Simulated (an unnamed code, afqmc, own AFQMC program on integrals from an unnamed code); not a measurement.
# Timings for H3O: PBE, CCSDT(Q) and more

H3O has 4 atoms, and is taken here with a charge of −1 and with spin multiplicity 3, which need not be its ground state. A run at the CCSDT(Q)/aug-cc-pVDZ level (50 basis functions) needed 47 s in the unnamed code, on 1 thread of an Arm Neoverse V1.

Neighbour distances: O–H 0.99 to 1.05 Å. Single points, run with the unnamed code. Settings: unrestricted.

| Method | Basis | Energy (hartree) | Correlation energy (hartree) | Wall time | Hardware | Notes |
| --- | --- | --- | --- | --- | --- | --- |
| PBE | aug-cc-pVDZ (50 functions) | −76.82121 | – | 1.9 s | 1 thread, Arm Neoverse V1 |  |
| r²SCAN | aug-cc-pVDZ (50 functions) | −76.85956 | – | 3.9 s | 1 thread, Arm Neoverse V1 |  |
| HF | aug-cc-pVDZ (50 functions) | −76.46397 | – | 0.36 s | 1 thread, Arm Neoverse V1 |  |
| B3LYP | aug-cc-pVDZ (50 functions) | −76.90393 | – | 2.0 s | 1 thread, Arm Neoverse V1 |  |
| PBE0 | aug-cc-pVDZ (50 functions) | −76.81680 | – | 2.2 s | 1 thread, Arm Neoverse V1 |  |
| ωB97M-V | aug-cc-pVDZ (50 functions) | −76.85001 | – | 7.5 s | 1 thread, Arm Neoverse V1 |  |
| B2PLYP | aug-cc-pVDZ (50 functions) | −76.82537 | – | 4.1 s | 1 thread, Arm Neoverse V1 | 1 frozen orbital |
| RPA@PBE | aug-cc-pVDZ (50 functions) | −76.83045 | −0.38046 | 8.5 s | 1 thread, Arm Neoverse V1 | 1 frozen orbital |
| CCSD(T) | aug-cc-pVDZ (50 functions) | −76.71682 | −0.25285 | 7.0 s | 1 thread, Arm Neoverse V1 | 1 frozen orbital |
| CCSD(T) | aug-cc-pVTZ (115 functions) | −76.79227 | −0.30294 | 14 s | 1 × NVIDIA H100 + 2 threads, AMD EPYC 7R13 (Zen 3) | 1 frozen orbital; also forces |
| CCSDT | 6-31G* (21 functions) | −76.44873 | −0.21244 | 1.7 s | 1 thread, Arm Neoverse V1 | 1 frozen orbital |
| CCSDT(Q) | aug-cc-pVDZ (50 functions) | −76.71778 | −0.25381 | 47 s | 1 thread, Arm Neoverse V1 | 1 frozen orbital |

No ratio to PBE/aug-cc-pVDZ is drawn for the higher levels, because of different hardware or settings or searches for a lower state. The highest filled level lies above zero in at least one run, where the extra charge is then held only by the finite basis. CCSDT(Q)/aug-cc-pVDZ lies 0.96 millihartree below CCSD(T)/aug-cc-pVDZ.

The geometry is the same as above. Single point, run with afqmc (an in-house AFQMC program). Settings: 6-31++G** (36 functions); unrestricted; 10 correlated electrons; integrals made beforehand. AFQMC/HF (phaseless, with the HF trial state; statistical error 2.25 millihartree) result: energy −76.68430 hartree.

Another geometry was used too. Neighbour distances: O–H 0.97 to 1.10 Å. The geometry need not be a minimum. Single points, run with the unnamed code. Each run used 1 thread of an Arm Neoverse V1.

| Method | Basis | Energy (hartree) | Correlation energy (hartree) | Wall time | Notes |
| --- | --- | --- | --- | --- | --- |
| PBE | aug-cc-pVDZ (50 functions) | −76.81842 | – | 2.6 s | unrestricted |
| MP2 | aug-cc-pVDZ (50 functions) | −76.69741 | −0.23323 | 0.75 s | 1 frozen orbital; unrestricted; also forces |
| full CI | STO-3G (8 functions) | −74.79023 | – | 0.09 s | 1 frozen orbital; restricted open-shell |

No ratio to PBE/aug-cc-pVDZ is drawn for MP2/aug-cc-pVDZ or full CI/STO-3G, since the runs differ in settings. The highest filled level lies above zero in at least one run, where the extra charge is then held only by the finite basis.

The CCSDT(Q)/aug-cc-pVDZ run was launched with `dft run in.yaml --threads 1 --pin off --events-out ev --progress --plain --max-ram 2393MiB`.

Each time is the wall time of a single run on a host shared with other jobs, which makes it rough. Other jobs may have used the GPU too. The unnamed code was a development build of December 2026, and later builds may differ in speed. Unless noted, its times include a search for a lower state from other starts. Results belong to these settings; their convergence is not shown here.
